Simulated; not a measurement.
# How long does CCSD(T) take for CH3OTe?

CH3OTe has 6 atoms, and is taken here with a charge of +1 and with spin multiplicity 1. A run at the CCSD(T)/def2-TZVPP level (154 basis functions) finished in 37 s, on 2 threads of an Arm Neoverse V1.

Neighbour distances: C–Te 2.37 Å, C–O 1.15 Å, Te–H 1.66 Å, C–H 1.10 Å. Single points, computed with an electronic-structure code. Settings: def2-TZVPP (154 functions); core potential. Each run used 2 threads of an Arm Neoverse V1.

| Method | Energy (hartree) | Correlation energy (hartree) | HOMO–LUMO gap (eV) | Wall time | Notes |
| --- | --- | --- | --- | --- | --- |
| PBE-D4 | −382.74582 | – | – | 1.4 s |  |
| r²SCAN-D4 | −382.91800 | – | – | 2.7 s |  |
| B3LYP-D4 | −382.96936 | – | – | 1.9 s |  |
| PBE0-D4 | −382.75391 | – | 5.91 | 1.8 s |  |
| ωB97M-V | −382.79333 | – | – | 6.5 s |  |
| CCSD(T) | −382.07679 | −0.87657 | – | 37 s | 6 frozen orbitals |

With matching settings and hardware, r²SCAN-D4 took about 1.9 times as long as PBE-D4, ωB97M-V about 4.5 times and CCSD(T) about 25 times.

The CCSD(T) run was launched with `dft run in.yaml --threads 2 --pin off --events-out ev --progress --plain --max-ram 4352MiB`.

Times are wall-clock times, each measured once on a host shared with other jobs, which makes it rough. The times of the program are those of a development build of December 2026. Unless noted, its times include a search for a lower state from other starts. Results belong to these settings; their convergence is not shown here.
